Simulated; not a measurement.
C5H13GaO at 8 levels of theory: results, times and hardware

C5H13GaO has 20 atoms, and is taken here as neutral and with spin multiplicity 1. A run at the RPA@PBE/def2-TZVP level (312 basis functions) finished in 14 s, on 4 threads of an Arm Neoverse V2, building on an earlier run.

Neighbour distances include: Ga–O 1.81 Å, Ga–C 1.97 to 1.98 Å, C–O 1.41 Å, C–C 1.53 Å. Single points, run with an electronic-structure code. Settings: no search from other starts. Hardware for each run: 4 threads of an Arm Neoverse V2.

Method        Basis                      Energy (hartree)  Correlation energy (hartree)  HOMO–LUMO gap (eV)  Dipole (D)  Wall time  Notes
PBE-D4        def2-TZVP (312 functions)  −2197.93256       –                             4.81                1.14        5.5 s      started from an earlier run; also forces
r²SCAN-D4     def2-TZVP (312 functions)  −2198.40800       –                             5.33                –           9.0 s      started from an earlier run
HF            STO-3G (61 functions)      −2169.37163       –                             12.75               –           0.40 s
CAM-B3LYP-D4  def2-TZVP (312 functions)  −2198.56699       –                             9.26                –           9.0 s      started from an earlier run
LC-ωPBE       def2-TZVP (312 functions)  −2198.16573       –                             11.78               –           6.0 s      started from an earlier run
PBE0-D4       def2-TZVP (312 functions)  −2198.00756       –                             6.99                –           9.5 s      started from an earlier run
MP2           def2-TZVP (312 functions)  −2196.47752       −1.32263                      –                   –           8.5 s      15 frozen orbitals; started from an earlier run
RPA@PBE       def2-TZVP (312 functions)  −2197.21659       −2.15301                      –                   –           14 s       15 frozen orbitals; started from an earlier run

No ratio to PBE-D4/def2-TZVP is drawn for the higher levels, since the runs differ in settings.

The RPA@PBE/def2-TZVP run was launched with:
    dft run in.yaml --threads 4 --pin off --events-out ev --progress --plain --max-ram 4787MiB

Times are wall-clock times, each measured once on a shared host, where other jobs can slow it. The times of the program are those of a development build of December 2026. The results hold for the settings shown, and need not be converged.
